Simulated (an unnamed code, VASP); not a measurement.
LiRu2Si at 2 levels of theory: results, times and hardware

The system is a crystal of composition LiRu2Si. A relaxation of cell and atoms at the r²SCAN level (4 atoms, 14×14×14 k mesh) finished in 60 s in the unnamed code, on 1 thread of an Arm Neoverse V1.

Starting cell: 4 atoms, space group Fm-3m, edges of 4.103 Å, angles of 60°, 12.21 Å³ per atom. Relaxation of cell and atoms, computed with the unnamed code. Settings: plane waves to 500 eV with PAW; a 14×14×14 k mesh; no spin polarisation. r²SCAN took 60 s on 1 thread of an Arm Neoverse V1. Result: relaxed volume 11.96 Å³/atom, no gap.

The cell is the same as at the start above. Single point, run with VASP 6.6.1. Settings: plane waves to 750 eV with PAW (Li_sv, Ru_pv, Si); a 6×6×6 k mesh; no spin polarisation. PBE result: no gap, pressure 0.0 GPa.

The r²SCAN run was launched with:
    dft run input.yaml --threads 1 --pin off --max-ram 2560MiB --backend cpu --events-out ev --progress --plain --runs-dir out

Times are wall-clock times, each measured once on a shared host, where other jobs can slow it. The unnamed code was a development build of December 2026, and later builds may differ in speed. The results hold for the settings shown, and need not be converged.
